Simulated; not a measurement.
What HF and r²SCAN cost for C6H5BO

C6H5BO (SMILES C#CC1=CBC=C1O) has 13 atoms, and is taken here as neutral and with spin multiplicity 1. A run at the r²SCAN-D4/def2-SVP level (137 basis functions) needed 5.1 s, on 2 threads of an Intel Xeon at 2.5 GHz (Skylake/Cascade Lake). Every run below took under ten seconds.

Neighbour distances include: C–O 1.34 Å, C–C 1.20 to 1.51 Å, B–C 1.54 to 1.59 Å, O–H 0.97 Å. Single points, computed with an electronic-structure code. Each one ran with 2 threads of an Intel Xeon at 2.5 GHz (Skylake/Cascade Lake).

Method     Basis                     Energy (hartree)  HOMO–LUMO gap (eV)  Wall time  Notes
r²SCAN-D4  def2-SVP (137 functions)  −331.16255        1.77                5.1 s      no search from other starts
HF         STO-3G (45 functions)     −325.39620        –                   0.82 s

No cost ratio is given, since the runs differ in settings.

The r²SCAN-D4/def2-SVP run was launched with:
    dft run input.yaml --threads 2 --pin off --max-ram 5220MiB --events-out events.jsonl --progress --plain --runs-dir runs

Times are wall-clock times, each measured once on a host shared with other jobs, which makes it rough. The program was a development build of December 2026, and later builds may differ in speed. Unless noted, its times include a search for a lower state from other starts. Results belong to these settings; their convergence is not shown here.
